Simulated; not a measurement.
# How long does CCSD(T) take for ZnBSnH3O?

ZnBSnH3O has 7 atoms, and is taken here as neutral and with spin multiplicity 1. A run at the CCSD(T)/def2-SVP level (100 basis functions) needed 18 s, on 2 threads of an Arm Neoverse V1.

Neighbour distances include: Zn–Sn 2.78 Å, B–Sn 2.34 Å, B–O 1.36 Å, Sn–H 1.80 Å. Single points, computed with an electronic-structure code. Settings: core potential. Hardware for each run: 2 threads of an Arm Neoverse V1.

| Method | Basis | Energy (hartree) | Correlation energy (hartree) | Wall time | Notes |
| --- | --- | --- | --- | --- | --- |
| MP2 | def2-TZVPP (218 functions) | −2093.98787 | −1.49117 | 10 s | 11 frozen orbitals |
| CCSD(T) | def2-SVP (100 functions) | −2092.89443 | −0.77016 | 18 s | 11 frozen orbitals |

No cost ratio is given, since the runs differ in settings.

Another geometry was used too. Neighbour distances include: Zn–Sn 2.48 Å, B–Sn 2.32 Å, B–O 1.36 Å, Sn–H 1.76 Å. Single point, run with an electronic-structure code. Settings: def2-SVP (100 functions); no search from other starts; core potential. r²SCAN-D4 took 2.1 s on 2 threads of an Arm Neoverse V1. Result: energy −2095.24331 hartree.

The CCSD(T)/def2-SVP run was launched with `dft run input.yaml --threads 2 --pin off --max-ram 4350MiB --events-out events.jsonl --progress --plain --runs-dir runs`.

Each time is the wall time of a single run on a host shared with other jobs, which makes it rough. The program was a development build of December 2026, and later builds may differ in speed. Unless noted, its times include a search for a lower state from other starts. Results belong to these settings; their convergence is not shown here.
